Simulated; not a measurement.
# What HF and r²SCAN cost for C3H8ClSi

C3H8ClSi (SMILES CC(C)[SiH]Cl) has 13 atoms, and is taken here as neutral and with spin multiplicity 2. A run at the r²SCAN-D4/def2-SVP level (118 basis functions) finished in 4.5 s, on 2 threads of an Arm Neoverse V2. Every run below took under ten seconds.

Neighbour distances include: Si–Cl 2.04 Å, Si–C 1.92 Å, C–C 1.53 Å, Si–H 1.46 Å. Single points, run with an electronic-structure code. Settings: unrestricted. Each one ran with 2 threads of an Arm Neoverse V2.
- r²SCAN-D4 (def2-SVP, 118 functions; no search from other starts): 4.5 s; energy −868.38165 hartree
- HF (STO-3G, 41 functions): 0.24 s; energy −857.09340 hartree

No ratio is drawn from the two times, since the runs differ in settings.

The r²SCAN-D4/def2-SVP run was launched with `dft run input.yaml --threads 2 --pin off --max-ram 4350MiB --events-out events.jsonl --progress --plain --runs-dir runs`.

Each time is the wall time of a single run on a host shared with other jobs, which makes it rough. The program was a development build of December 2026, and later builds may differ in speed. Unless noted, its times include a search for a lower state from other starts. The results hold for the settings shown, and need not be converged.
